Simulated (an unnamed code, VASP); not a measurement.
# Li16SO7: PBEsol and HSE06

The system is a periodic cell of composition Li16SO7. A run at the HSE06 level (96 atoms, 1×1×1 shifted k mesh) finished in 34 s in the unnamed code, on one NVIDIA H100 GPU and 2 threads of an AMD EPYC 7R13 (Zen 3).

Cell: 96 atoms, space group P-43m, edges of 9.461 Å, angles of 90°, 8.82 Å³ per atom. Single point with forces, populations and analysis of states, computed with the unnamed code. Settings: plane waves to 420 eV with PAW; a 1×1×1 shifted k mesh; no spin polarisation; symmetry off. HSE06 took 34 s on one NVIDIA H100 GPU and 2 threads of an AMD EPYC 7R13 (Zen 3). Result: gap 6.18 eV, largest force 0.041 eV/Å.

The cell is the same as above. Single point with forces, stress and fields on a grid, computed with VASP 6.6.1. Settings: plane waves to 750 eV with PAW (Li_sv, O, S); a 1×1×1 shifted k mesh; no spin polarisation; symmetry off. PBEsol result: gap 4.69 eV, pressure 0.0 GPa, largest force 0.033 eV/Å.

The HSE06 run was launched with `dft run in.yaml --threads 2 --pin off --max-ram 30400MiB --runs-dir r --events-out ev --progress --plain --backend cuda --devices 0, --max-vram 18GiB`.

Each time is the wall time of a single run on a shared host, where other jobs can slow it. Other jobs may have used the GPU too. The unnamed code was a development build of December 2026, and later builds may differ in speed. Gaps are read on the k mesh, which can miss the band edges. The results hold for the settings shown, and need not be converged.
